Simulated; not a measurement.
# What PBE and PBE0 cost for CH4AlO

CH4AlO has 7 atoms, and is taken here with a charge of −1 and with spin multiplicity 1. A geometry optimisation at the PBE0-D4/def2-TZVPD level (156 basis functions) took 82 s, on 2 threads of an Arm Neoverse V2. Every run below took under five minutes.

Neighbour distances at the start include: Al–O 2.13 Å, C–O 1.38 Å, Al–H 1.67 Å, O–H 0.98 Å. Geometry optimisation, run with an electronic-structure code. Settings: def2-TZVPD (156 functions). PBE0-D4 took 82 s on 2 threads of an Arm Neoverse V2. Result: energy −357.90477 hartree.

Neighbour distances at the start include: Al–O 1.85 Å, C–O 1.42 Å, Al–H 1.62 to 1.63 Å, O–H 0.97 Å. Geometry optimisation, run with an electronic-structure code. Settings: def2-SVPD (99 functions). PBE-D4 took 31 s on 2 threads of an Arm Neoverse V2. Result: energy −357.60343 hartree.

The PBE0-D4/def2-TZVPD run was launched with `dft run in.yaml --threads 2 --pin off --events-out ev --progress --plain --max-ram 4352MiB`.

Each time is the wall time of a single run on a shared host, where other jobs can slow it. The times of the program are those of a development build of December 2026. Unless noted, its times include a search for a lower state from other starts. The results hold for the settings shown, and need not be converged.
